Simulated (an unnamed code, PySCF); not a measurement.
# How long does CCSD(T) take for ZrH4O4?

ZrH4O4 has 9 atoms, and is taken here as neutral and with spin multiplicity 1. A run at the CCSD(T)/def2-QZVPP level (425 basis functions) finished in 17 s in the unnamed code, on one NVIDIA H100 GPU and 2 threads of an AMD EPYC 7R13 (Zen 3).

Neighbour distances: Zr–O 1.93 Å, O–H 0.95 Å. Single points, run with the unnamed code. Settings: core potential.

| Method | Basis | Energy (hartree) | Wall time | Hardware | Notes |
| --- | --- | --- | --- | --- | --- |
| PBE-D4 | def2-TZVPP | −350.47401 | 1.5 s | 1 × NVIDIA H100 + 2 threads, AMD EPYC 7R13 (Zen 3) | also forces |
| r²SCAN-D4 | def2-TZVPP | −350.65267 | 1.6 s | 1 × NVIDIA H100 + 2 threads, AMD EPYC 7R13 (Zen 3) | also forces |
| B3LYP-D4 | def2-TZVPP | −350.80309 | 1.5 s | 1 × NVIDIA H100 + 2 threads, AMD EPYC 7R13 (Zen 3) | also forces |
| PBE0-D4 | def2-TZVPP | −350.43848 | 1.4 s | 1 × NVIDIA H100 + 2 threads, AMD EPYC 7R13 (Zen 3) | also forces |
| ωB97M-V | def2-TZVPP | −350.59968 | 2.2 s | 1 × NVIDIA H100 + 2 threads, AMD EPYC 7R13 (Zen 3) | also forces |
| B2PLYP | def2-TZVPP | −350.50100 | 1.7 s | 1 × NVIDIA H100 + 2 threads, AMD EPYC 7R13 (Zen 3) |  |
| MP2 | def2-TZVPP | −350.05114 | 1.2 s | 1 × NVIDIA H100 + 2 threads, AMD EPYC 7R13 (Zen 3) |  |
| CCSD(T) | def2-TZVPP | −350.10016 | 2.2 min | 8 threads, Arm Neoverse V1 |  |
| CCSD(T) | def2-TZVPP | −350.10016 | 2.5 s | 1 × NVIDIA H100 + 2 threads, AMD EPYC 7R13 (Zen 3) |  |
| CCSD(T) | def2-QZVPP (425 functions) | −350.25350 | 17 s | 1 × NVIDIA H100 + 2 threads, AMD EPYC 7R13 (Zen 3) |  |

No ratio to PBE-D4/def2-TZVPP is drawn for the higher levels, because of different hardware or settings or a GPU on a shared host.

Another geometry was used too. Neighbour distances: Zr–O 1.94 Å, O–H 0.96 Å. Single points, computed with the unnamed code. Settings: def2-TZVP (188 functions); no search from other starts; core potential; started from an earlier run. Each one ran with 4 threads of an Arm Neoverse V2.

| Method | Energy (hartree) | Correlation energy (hartree) | HOMO–LUMO gap (eV) | Wall time | Notes |
| --- | --- | --- | --- | --- | --- |
| PBE-D4 | −350.46456 | – | 6.13 | 1.4 s |  |
| RPA@PBE | −350.53068 | −1.89785 | – | 3.5 s | 4 frozen orbitals |

No cost ratio is given, because of a start from an earlier run.

Neighbour distances: Zr–O 1.93 Å, O–H 0.95 Å. Single points, computed with PySCF 2.14.0. Settings: density fitting; core potential. Hardware for each run: 2 threads of an AMD EPYC 7R43 (Zen 3).

| Method | Basis | Energy (hartree) | Correlation energy (hartree) | HOMO–LUMO gap (eV) | Dipole (D) | Notes |
| --- | --- | --- | --- | --- | --- | --- |
| PBE-D4 | def2-TZVPP (236 functions) | −350.47432 | – | 6.14 | 0.05 |  |
| r²SCAN-D4 | def2-TZVPP (236 functions) | −350.65310 | – | 7.12 | 0.05 |  |
| B3LYP-D4 | def2-TZVPP (236 functions) | −350.80340 | – | 7.88 | 0.05 |  |
| B2PLYP | def2-TZVPP (236 functions) | −350.50123 | – | – | – | 4 frozen orbitals |
| MP2 | def2-TZVPP (236 functions) | −350.05114 | −1.32177 | – | – | 4 frozen orbitals |
| CCSD(T) | def2-SVP (107 functions) | −349.37866 | −1.04259 | – | – | 4 frozen orbitals |

The CCSD(T)/def2-SVP run was launched with `python input.py`.

Times are wall-clock times, each measured once on a host shared with other jobs, which makes it rough. Other jobs may have used the GPU too. The times of the unnamed code are those of a development build of December 2026. Unless noted, its times include a search for a lower state from other starts. The results hold for the settings shown, and need not be converged.
